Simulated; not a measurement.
# Si2N2H6OCl2: results and run times by method

Si2N2H6OCl2 (SMILES N[SiH2]O[Si](N)(Cl)Cl) has 13 atoms, and is taken here as neutral and with spin multiplicity 1. A run at the CCSD(T)/def2-TZVPP level (345 basis functions) took 8.5 s, on one NVIDIA H100 GPU and 2 threads of an AMD EPYC 7R13 (Zen 3).

Neighbour distances include: Si–Cl 2.04 to 2.06 Å, Si–O 1.61 to 1.66 Å, Si–N 1.68 to 1.70 Å, Si–H 1.48 Å. Single points, run with an electronic-structure code. Each run used one NVIDIA H100 GPU and 2 threads of an AMD EPYC 7R13 (Zen 3).

| Method | Basis | Energy (hartree) | Correlation energy (hartree) | HOMO–LUMO gap (eV) | Dipole (D) | Wall time | Notes |
| --- | --- | --- | --- | --- | --- | --- | --- |
| PBE-D4 | def2-TZVPP (345 functions) | −1687.26082 | – | 6.13 | 0.77 | 2.9 s | also forces |
| r²SCAN-D4 | def2-TZVPP (345 functions) | −1687.94395 | – | 7.01 | 0.81 | 4.7 s | also forces |
| PBE0-D4 | def2-TZVPP (345 functions) | −1687.40259 | – | 8.50 | – | 4.3 s |  |
| ωB97M-V | def2-TZVPP (345 functions) | −1688.00498 | – | 12.42 | 0.81 | 4.1 s | also forces |
| ωB97X-V | def2-TZVPP (345 functions) | −1687.85988 | – | 12.93 | – | 3.2 s |  |
| B2PLYP | def2-TZVPP (345 functions) | −1687.51572 | – | – | – | 2.9 s | 23 frozen orbitals |
| MP2 | def2-QZVPP (631 functions) | −1685.99242 | −1.38090 | – | – | 4.1 s | 23 frozen orbitals |
| CCSD(T) | def2-TZVPP (345 functions) | −1685.94251 | −1.38496 | – | – | 8.5 s | 23 frozen orbitals |

No ratio to PBE-D4/def2-TZVPP is drawn for the higher levels, because of different settings or a GPU on a shared host.

The CCSD(T)/def2-TZVPP run was launched with `dft run in.yaml --threads 2 --pin off --events-out ev --progress --plain --max-ram 22528MiB --backend cuda --devices 0, --max-vram 18GiB`.

Each time is the wall time of a single run on a shared host, where other jobs can slow it. Other jobs may have used the GPU too. The program was a development build of December 2026, and later builds may differ in speed. Unless noted, its times include a search for a lower state from other starts. Results belong to these settings; their convergence is not shown here.
